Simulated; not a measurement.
# C9H12MoO3 at 2 levels of theory: results, times and hardware

C9H12MoO3 has 25 atoms, and is taken here with a charge of +1 and with spin multiplicity 2. A run at the PBE0-D4/def2-TZVP level (484 basis functions) needed 4.0 min, on 4 threads of an Intel Xeon at 2.5 GHz, building on an earlier run.

Neighbour distances: Mo–C 2.03 to 2.50 Å, C–O 1.15 Å, C–C 1.39 Å, C–H 1.10 to 1.11 Å. Single points, run with an electronic-structure code. Settings: def2-TZVP (484 functions); unrestricted; no search from other starts; core potential; started from an earlier run. Each run used 4 threads of an Intel Xeon at 2.5 GHz.

| Method | Energy (hartree) | Wall time |
| --- | --- | --- |
| PBE-D4 | −643.44147 | 64 s |
| PBE0-D4 | −643.39826 | 4.0 min |

No ratio is drawn from the two times, because of a start from an earlier run.

The PBE0-D4 run was launched with `dft run in.yaml --threads 4 --pin off --events-out ev --progress --plain --max-ram 9574MiB`.

Times are wall-clock times, each measured once on a host shared with other jobs, which makes it rough. The program was a development build of December 2026, and later builds may differ in speed. Results belong to these settings; their convergence is not shown here.
